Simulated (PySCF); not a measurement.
The cost of calculations on C2H5Cl3Si

C2H5Cl3Si (SMILES [SiH3]CC(Cl)(Cl)Cl) has 11 atoms, and is taken here as neutral and with spin multiplicity 1. An NMR calculation at the B3LYP/pcSseg-1 level (155 basis functions) needed 17 s in PySCF, on 1 thread of an Arm Neoverse V1. Every run below took under a minute.

Neighbour distances include: C–Cl 1.78 to 1.79 Å, Si–C 1.91 Å, C–C 1.51 Å, Si–H 1.49 Å. NMR calculations, run with PySCF 2.14.0 (with in-house routines). Settings: pcSseg-1 (155 functions); density fitting. Hardware for each run: 1 thread of an Arm Neoverse V1.

Method     Mean C shielding (ppm)  Mean H shielding (ppm)  HOMO–LUMO gap (eV)  Wall time
KT3        97.2                    27.95                   5.40                22 s
PBE        90.9                    27.71                   5.40                21 s
B3LYP      92.2                    28.07                   7.38                17 s
BHandHLYP  103.5                   28.24                   10.40               16 s
PBE0       100.8                   27.89                   7.91                16 s

With matching settings and hardware, PBE0 took about 0.74 times as long as PBE. A ratio under one can come from fewer iterations or a quieter host.

Each time is the wall time of a single run on a shared host, where other jobs can slow it. Results belong to these settings; their convergence is not shown here.
